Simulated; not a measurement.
# GaHOCl: results and run times by method

GaHOCl has 4 atoms, and is taken here with a charge of −1 and with spin multiplicity 1. A run at the CCSD(T)/def2-TZVPPD level (162 basis functions) needed 25 s, on 2 threads of an Intel Xeon Platinum 8375C (Ice Lake). Every run below took under a minute.

Neighbour distances: Ga–Cl 2.46 Å, Ga–O 1.88 Å, O–H 0.96 Å. Single points, computed with an electronic-structure code. Settings: def2-TZVPPD (162 functions). Hardware for each run: 2 threads of an Intel Xeon Platinum 8375C (Ice Lake).
- PBE-D4: 1.4 s; energy −2460.52828 hartree
- r²SCAN-D4: 2.7 s; energy −2461.00181 hartree
- B3LYP-D4: 2.3 s; energy −2461.15715 hartree
- PBE0-D4: 2.0 s; energy −2460.59534 hartree, HOMO–LUMO gap 4.84 eV
- ωB97M-V: 5.5 s; energy −2460.93481 hartree
- CCSD(T) (15 frozen orbitals): 25 s; energy −2459.07848 hartree, correlation energy −0.70960 hartree

On like hardware and at like settings, r²SCAN-D4 took about 1.9 times as long as PBE-D4, ωB97M-V about 3.9 times and CCSD(T) about 18 times.

The CCSD(T) run was launched with `dft run in.yaml --threads 2 --pin off --events-out ev --progress --plain --max-ram 4352MiB`.

Times are wall-clock times, each measured once on a shared host, where other jobs can slow it. The times of the program are those of a development build of December 2026. Unless noted, its times include a search for a lower state from other starts. The results hold for the settings shown, and need not be converged.
